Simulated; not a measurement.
# C3H6F3GaO: results and run times by method

C3H6F3GaO (SMILES [CH3][GaH][CH](O)C(F)(F)F) has 14 atoms, and is taken here as neutral and with spin multiplicity 1. A run at the CCSD(T)/def2-SVP level (160 basis functions) took 6.5 min, on 2 threads of an AMD EPYC (Zen 3). Every run below took under ten minutes.

Neighbour distances include: Ga–C 1.95 to 2.01 Å, C–F 1.34 to 1.36 Å, C–O 1.41 Å, C–C 1.51 Å. Single points, computed with an electronic-structure code. Each run used 2 threads of an AMD EPYC (Zen 3).

| Method | Basis | Energy (hartree) | Correlation energy (hartree) | Wall time | Notes |
| --- | --- | --- | --- | --- | --- |
| MP2 | def2-TZVPP (349 functions) | −2415.44771 | −1.71863 | 44 s | 16 frozen orbitals |
| CCSD(T) | def2-SVP (160 functions) | −2414.31796 | −1.43451 | 6.5 min | 16 frozen orbitals |

No ratio is drawn from the two times, since the runs differ in settings.

Another geometry was used too. Neighbour distances include: Ga–C 2.02 to 2.07 Å, C–F 1.34 to 1.38 Å, C–O 1.43 Å, C–C 1.49 Å. Single point, run with an electronic-structure code. Settings: def2-SVP (160 functions); no search from other starts. r²SCAN-D4 took 8.7 s on 2 threads of an AMD EPYC (Zen 3). Result: energy −2416.65787 hartree, HOMO–LUMO gap 5.48 eV.

The CCSD(T)/def2-SVP run was launched with `dft run input.yaml --threads 2 --pin off --max-ram 5220MiB --events-out events.jsonl --progress --plain --runs-dir runs`.

Times are wall-clock times, each measured once on a shared host, where other jobs can slow it. The program was a development build of December 2026, and later builds may differ in speed. Unless noted, its times include a search for a lower state from other starts. The results hold for the settings shown, and need not be converged.
